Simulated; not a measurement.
Timings for C4H6F3N: r²SCAN, CCSD(T) and more

C4H6F3N (SMILES NC1CC1C(F)(F)F) has 14 atoms, and is taken here as neutral and with spin multiplicity 1. A run at the CCSD(T)/def2-SVP level (142 basis functions) finished in 1.7 min, on 2 threads of an AMD EPYC 7R43 (Zen 3). Every run below took under five minutes.

Neighbour distances include: C–F 1.35 Å, C–N 1.43 Å, C–C 1.49 to 1.53 Å, N–H 1.02 Å. Single points, computed with an electronic-structure code. Each run used 2 threads of an AMD EPYC 7R43 (Zen 3).

Method   Basis                       Energy (hartree)  Correlation energy (hartree)  Wall time  Notes
MP2      def2-TZVPP (332 functions)  −509.53288        −1.61260                      27 s       8 frozen orbitals
CCSD(T)  def2-SVP (142 functions)    −508.65574        −1.34165                      1.7 min    8 frozen orbitals

No ratio is drawn from the two times, since the runs differ in settings.

Another geometry was used too. Neighbour distances include: C–F 1.34 to 1.35 Å, C–N 1.42 Å, C–C 1.49 to 1.53 Å, N–H 1.01 Å. Single point, computed with an electronic-structure code. Settings: def2-SVP (142 functions); no search from other starts. r²SCAN-D4 took 5.7 s on 2 threads of an AMD EPYC 7R43 (Zen 3). Result: energy −509.66912 hartree, HOMO–LUMO gap 6.86 eV.

The CCSD(T)/def2-SVP run was launched with:
    dft run input.yaml --threads 2 --pin off --max-ram 5220MiB --events-out events.jsonl --progress --plain --runs-dir runs

Each time is the wall time of a single run on a shared host, where other jobs can slow it. The program was a development build of December 2026, and later builds may differ in speed. Unless noted, its times include a search for a lower state from other starts. The results hold for the settings shown, and need not be converged.
